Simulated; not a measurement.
# What PBE and CCSD(T) cost for TaAlH2O3Cl4

TaAlH2O3Cl4 has 11 atoms, and is taken here as neutral and with spin multiplicity 1. A run at the CCSD(T)/def2-TZVPP level needed 22 s, on one NVIDIA H100 GPU and 2 threads of an AMD EPYC 7R13 (Zen 3).

Neighbour distances include: Ta–Cl 2.29 to 2.62 Å, Ta–Al 3.14 Å, Ta–O 1.79 Å, Al–Cl 2.32 Å. Single points, computed with an electronic-structure code. Settings: def2-TZVPP; core potential.

| Method | Energy (hartree) | Dipole (D) | Wall time | Hardware | Notes |
| --- | --- | --- | --- | --- | --- |
| LDA | −2359.14249 | 1.45 | 4.2 s | 8 threads, Intel Xeon Platinum 8259CL (Cascade Lake) | also forces |
| PBE-D4 | −2366.75151 | 1.41 | 5.0 s | 8 threads, Intel Xeon Platinum 8259CL (Cascade Lake) | also forces |
| B97M-V | −2367.23284 | 1.47 | 15 s | 8 threads, Intel Xeon Platinum 8259CL (Cascade Lake) | also forces |
| r²SCAN-D4 | −2367.62026 | 1.46 | 8.3 s | 8 threads, Intel Xeon Platinum 8259CL (Cascade Lake) | also forces |
| B3LYP-D4 | −2367.94077 | 1.56 | 13 s | 8 threads, Intel Xeon Platinum 8259CL (Cascade Lake) | also forces |
| PBE0-D4 | −2366.86336 | 1.54 | 12 s | 8 threads, Intel Xeon Platinum 8259CL (Cascade Lake) | also forces |
| ωB97M-V | −2367.57890 | 1.56 | 22 s | 8 threads, Intel Xeon Platinum 8259CL (Cascade Lake) | also forces |
| PBE-QIDH | −2366.30953 | – | 14 s | 8 threads, Intel Xeon Platinum 8259CL (Cascade Lake) |  |
| MP2 | −2364.67947 | – | 11 s | 8 threads, Intel Xeon Platinum 8259CL (Cascade Lake) |  |
| CCSD(T) | −2364.79506 | – | 22 s | 1 × NVIDIA H100 + 2 threads, AMD EPYC 7R13 (Zen 3) |  |

On like hardware and at like settings, r²SCAN-D4 took about 1.7 times as long as PBE-D4, and ωB97M-V about 4.4 times. No ratio to PBE-D4 is drawn for PBE-QIDH, MP2 or CCSD(T), since the runs differ in hardware or settings.

The MP2 run was launched with `dft run input.yaml --threads 8 --pin off --max-ram 18432MiB --backend cpu --events-out ev --progress --plain --runs-dir out`.

Each time is the wall time of a single run on a host shared with other jobs, which makes it rough. Other jobs may have used the GPU too. The times of the program are those of a development build of December 2026. Unless noted, its times include a search for a lower state from other starts. Results belong to these settings; their convergence is not shown here.
